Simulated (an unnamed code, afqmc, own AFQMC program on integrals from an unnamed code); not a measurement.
# CGeSi at 15 levels of theory: results, times and hardware

CGeSi has 3 atoms, and is taken here as neutral and with spin multiplicity 1. A run at the CCSDTQ/cc-pVDZ level (59 basis functions) needed 29 s in the unnamed code, on one NVIDIA H100 GPU and 2 threads of an AMD EPYC 7R13 (Zen 3).

Neighbour distances: Ge–C 1.87 Å, Si–C 1.75 Å. Single points, computed with the unnamed code. Hardware for each run: 1 thread of an Arm Neoverse V2.

| Method | Basis | Energy (hartree) | Correlation energy (hartree) | Wall time | Notes |
| --- | --- | --- | --- | --- | --- |
| LDA | cc-pVDZ (59 functions) | −2399.80627 | – | 1.1 s | unrestricted |
| PBE | cc-pVDZ (59 functions) | −2403.96685 | – | 1.9 s | unrestricted |
| r²SCAN | cc-pVDZ (59 functions) | −2404.40326 | – | 5.5 s | unrestricted |
| HF | cc-pVDZ (59 functions) | −2402.02587 | – | 4.2 s | unrestricted |
| B3LYP | cc-pVDZ (59 functions) | −2404.53619 | – | 2.5 s | unrestricted |
| PBE0 | cc-pVDZ (59 functions) | −2404.03320 | – | 2.6 s | unrestricted |
| ωB97M-V | cc-pVDZ (59 functions) | −2404.32731 | – | 11 s | unrestricted |
| B2PLYP | cc-pVDZ (59 functions) | −2403.89766 | – | 8.5 s | 20 frozen orbitals; unrestricted |
| MP2 | cc-pVDZ (59 functions) | −2402.34956 | −0.32407 | 0.84 s | no frozen orbitals |
| RPA@PBE | cc-pVDZ (59 functions) | −2402.46779 | −0.47863 | 3.9 s | 20 frozen orbitals; unrestricted |
| MRCISD+Q(8,8) | cc-pVDZ (59 functions) | −2402.35199 | – | 7.0 s | frozen core |
| CCSD(T) | cc-pVDZ (59 functions) | −2402.35240 | −0.32691 | 1.4 s | 20 frozen orbitals |
| CCSD(T) | def2-mTZVP (77 functions) | −2402.38899 | −0.32427 | 5.5 s | 20 frozen orbitals; also forces |
| CCSDT(Q) | cc-pVDZ (59 functions) | −2402.35596 | −0.33046 | 7.5 s | 20 frozen orbitals |

At the same numerical settings on the same kind of machine, CCSD(T)/cc-pVDZ took about 0.20 times as long as MRCISD+Q(8,8)/cc-pVDZ, and CCSDT(Q)/cc-pVDZ about 1.1 times. A ratio under one can come from fewer iterations or a quieter host. No ratio to MRCISD+Q(8,8)/cc-pVDZ is drawn for CCSD(T)/def2-mTZVP, since the runs differ in settings. ⟨S²⟩ of the unrestricted determinant reaches 0.19, against 0.00 for a pure spin state. CCSDT(Q)/cc-pVDZ lies 3.56 millihartree below CCSD(T)/cc-pVDZ.

Another geometry was used too. Neighbour distances: Ge–C 1.77 Å, Si–C 1.68 Å. Single point, run with afqmc (an in-house AFQMC program). Settings: cc-pVDZ (59 functions); 12 correlated electrons; integrals made beforehand; AFQMC/HF (phaseless, with the HF trial state; statistical error 1.00 millihartree) on one NVIDIA H100 GPU and 2 threads of an AMD EPYC 7R13 (Zen 3). Result: energy −2402.36062 hartree.

The geometry is the same as just above. Single points, computed with the unnamed code.

| Method | Basis | Energy (hartree) | Correlation energy (hartree) | HOMO–LUMO gap (eV) | Wall time | Hardware | Notes |
| --- | --- | --- | --- | --- | --- | --- | --- |
| PBE | cc-pVDZ (59 functions) | −2403.96826 | – | 2.53 | 1.0 s | 1 thread, AMD EPYC 7R13 (Zen 3) |  |
| CCSD(T) | def2-TZVPP (121 functions) | −2402.45713 | −0.37144 | – | 2.8 s | 1 × NVIDIA H100 + 1 thread, AMD EPYC 7R13 (Zen 3) | 20 frozen orbitals |
| CCSDTQ | cc-pVDZ (59 functions) | −2402.35641 | −0.31988 | – | 29 s | 1 × NVIDIA H100 + 2 threads, AMD EPYC 7R13 (Zen 3) | 20 frozen orbitals |

No ratio to PBE/cc-pVDZ is drawn for CCSD(T)/def2-TZVPP or CCSDTQ/cc-pVDZ, since the runs differ in hardware or settings.

The CCSDTQ/cc-pVDZ run was launched with `dft run in.yaml --threads 2 --pin off --events-out ev --progress --plain --max-ram 24576MiB --backend cuda --devices 0, --max-vram 18GiB`.

Each time is the wall time of a single run on a shared host, where other jobs can slow it. Other jobs may have used the GPU too. The unnamed code was a development build of December 2026, and later builds may differ in speed. Unless noted, its times include a search for a lower state from other starts. Results belong to these settings; their convergence is not shown here.
